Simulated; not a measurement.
# What PBE0 and ωB97M-V cost for CH5LiO

CH5LiO has 8 atoms, and is taken here as neutral and with spin multiplicity 1. A run at the ωB97M-V/def2-SVPD level (95 basis functions) took 5.5 s, on 1 thread of an Intel Xeon Platinum 8488C (Sapphire Rapids).

Neighbour distances: C–O 1.37 Å, Li–O 1.59 Å, C–H 1.11 Å, H–H 0.76 Å. No bond of normal length joins CH3LiO and H2, which come within 3.95 Å. Single point with forces, computed with an electronic-structure code. Settings: def2-SVPD (95 functions). ωB97M-V took 5.5 s on 1 thread of an Intel Xeon Platinum 8488C (Sapphire Rapids). Result: energy −123.68844 hartree, dipole 5.17 D.

Another geometry was used too. Neighbour distances: C–O 1.36 Å, Li–O 1.59 Å, C–H 1.11 Å, H–H 0.76 Å. No bond of normal length joins CH3LiO and H2, which come within 3.02 Å. Single point with forces, run with an electronic-structure code. Settings: def2-SVPD (95 functions). PBE0-D4 took 2.3 s on 1 thread of an Arm Neoverse V2. Result: energy −123.60947 hartree, dipole 5.27 D.

The ωB97M-V run was launched with `dft run input.yaml --threads 1 --pin off --max-ram 2560MiB --backend cpu --events-out ev --progress --plain --runs-dir out`.

Times are wall-clock times, each measured once on a host shared with other jobs, which makes it rough. The times of the program are those of a development build of December 2026. Unless noted, its times include a search for a lower state from other starts. The results hold for the settings shown, and need not be converged.
